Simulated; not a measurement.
# C2H6ClNSi at 2 levels of theory: results, times and hardware

C2H6ClNSi has 11 atoms, and is taken here with a charge of +1 and with spin multiplicity 2. A run at the ωB97M-V/def2-SVP level (108 basis functions) needed 13 s, on 4 threads of an Intel Xeon Platinum 8488C (Sapphire Rapids). Every run below took under a minute.

Neighbour distances include: C–Cl 1.79 Å, Si–C 1.86 to 1.90 Å, C–N 1.25 Å, Si–H 1.49 Å. Single points, run with an electronic-structure code. Settings: unrestricted. Hardware for each run: 4 threads of an Intel Xeon Platinum 8488C (Sapphire Rapids).
- BHLYP-D3(BJ) (def2-SVPD, 159 functions): 8.5 s; energy −883.49143 hartree
- ωB97M-V (def2-SVP, 108 functions): 13 s; energy −883.43953 hartree

No cost ratio is given, since the runs differ in settings.

The ωB97M-V/def2-SVP run was launched with `dft run in.yaml --threads 4 --pin off --events-out ev --progress --plain --max-ram 10444MiB`.

Times are wall-clock times, each measured once on a host shared with other jobs, which makes it rough. The times of the program are those of a development build of December 2026. Unless noted, its times include a search for a lower state from other starts. Results belong to these settings; their convergence is not shown here.
